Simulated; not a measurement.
# What HF and r²SCAN cost for CClSi2

CClSi2 (SMILES [Si]=[Si]=[C]Cl) has 4 atoms, and is taken here as neutral and with spin multiplicity 2. A run at the r²SCAN-D4/def2-SVP level (68 basis functions) finished in 5.7 s, on 1 thread of an Arm Neoverse V1.

Neighbour distances: Si–Si 2.20 Å, C–Cl 1.73 Å, Si–C 1.74 Å. Single points, computed with an electronic-structure code. Settings: unrestricted. Each run used 1 thread of an Arm Neoverse V1.
- r²SCAN-D4 (def2-SVP, 68 functions; no search from other starts): 5.7 s; energy −1076.63578 hartree
- HF (STO-3G, 32 functions): 1.6 s; energy −1062.97177 hartree

No ratio is drawn from the two times, since the runs differ in settings. ⟨S²⟩ of the unrestricted determinant reaches 2.15, against 0.75 for a pure spin state.

The r²SCAN-D4/def2-SVP run was launched with `dft run input.yaml --threads 1 --pin off --max-ram 2610MiB --events-out events.jsonl --progress --plain --runs-dir runs`.

Each time is the wall time of a single run on a host shared with other jobs, which makes it rough. The times of the program are those of a development build of December 2026. Unless noted, its times include a search for a lower state from other starts. The results hold for the settings shown, and need not be converged.
